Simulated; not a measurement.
# How long does PBE0 take for Sn2Te?

Sn2Te has 3 atoms, and is taken here with a charge of −1 and with spin multiplicity 2. A run at the PBE0-D4/def2-TZVPD level (171 basis functions) took 6.5 s, on 4 threads of an Arm Neoverse V2, building on an earlier run. Every run below took under ten seconds.

Neighbour distances: Sn–Te 2.77 Å, Sn–Sn 2.94 Å. Single points, computed with an electronic-structure code. Settings: def2-TZVPD (171 functions); unrestricted; no search from other starts; core potential; started from an earlier run. Each one ran with 4 threads of an Arm Neoverse V2.

| Method | Energy (hartree) | Wall time |
| --- | --- | --- |
| PBE-D4 | −696.78748 | 3.7 s |
| r²SCAN-D4 | −697.05255 | 7.5 s |
| PBE0-D4 | −696.81315 | 6.5 s |

No ratio to PBE-D4 is drawn for r²SCAN-D4 or PBE0-D4, because of a start from an earlier run. The highest filled level lies above zero in at least one run, where the extra charge is then held only by the finite basis.

The PBE0-D4 run was launched with `dft run in.yaml --threads 4 --pin off --events-out ev --progress --plain --max-ram 3916MiB`.

Each time is the wall time of a single run on a shared host, where other jobs can slow it. The program was a development build of December 2026, and later builds may differ in speed. The results hold for the settings shown, and need not be converged.
